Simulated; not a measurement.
# How long does PBE0 take for Ga4O6?

Ga4O6 has 10 atoms, and is taken here as neutral and with spin multiplicity 3, which need not be its ground state. A run at the PBE0-D4/def2-TZVP level (378 basis functions) needed 51 s, on 4 threads of an Arm Neoverse V2. Every run below took under a minute.

Neighbour distances: Ga–Ga 2.63 to 2.64 Å, Ga–O 1.75 to 2.10 Å, O–O 1.59 Å. Single points, computed with an electronic-structure code. Settings: def2-TZVP (378 functions); unrestricted; no search from other starts. Each run used 4 threads of an Arm Neoverse V2.

| Method | Energy (hartree) | Wall time | Notes |
| --- | --- | --- | --- |
| PBE-D4 | −8149.45158 | 23 s | started from an earlier run |
| r²SCAN-D4 | −8150.79715 | 42 s | started from an earlier run |
| PBE0-D4 | −8149.54426 | 51 s |  |

No ratio to PBE-D4 is drawn for r²SCAN-D4 or PBE0-D4, because of different settings or a start from an earlier run.

The PBE0-D4 run was launched with `dft run in.yaml --threads 4 --pin off --events-out ev --progress --plain --max-ram 6963MiB`.

Each time is the wall time of a single run on a shared host, where other jobs can slow it. The times of the program are those of a development build of December 2026. The results hold for the settings shown, and need not be converged.
